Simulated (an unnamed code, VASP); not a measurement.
# PbBi: results and run times by method

The system is a crystal of composition PbBi. A run at the r²SCAN level (2 atoms, 10×10×10 k mesh) needed 2.1 min in VASP, with 1 MPI rank on an AMD EPYC 7R13 (Zen 3).

Starting cell: 2 atoms, space group Fm-3m, edges of 4.464 Å, angles of 60°, 31.45 Å³ per atom. Relaxation of cell and atoms, computed with the unnamed code. Settings: plane waves to 420 eV with PAW; a 6×6×6 k mesh; no spin polarisation; PBE. Result: relaxed volume 35.18 Å³/atom, no gap.

Another cell: 2 atoms, space group Fm-3m, edges of 4.227 Å, angles of 60°, 26.70 Å³ per atom. Single point, run with VASP 6.6.1. Settings: plane waves to 550 eV with PAW (Bi_d, Pb_d); a 10×10×10 k mesh; no spin polarisation. r²SCAN took 2.1 min with 1 MPI rank on an AMD EPYC 7R13 (Zen 3). Result: no gap, pressure 18.9 GPa.

The time of r²SCAN includes a first step with PBE, which took 25 s.

Each step of the r²SCAN run was launched with `mpirun -np 1 vasp_std > vasp.out`.

Times are wall-clock times, each measured once on a shared host, where other jobs can slow it. The unnamed code was a development build of December 2026. Results belong to these settings; their convergence is not shown here.
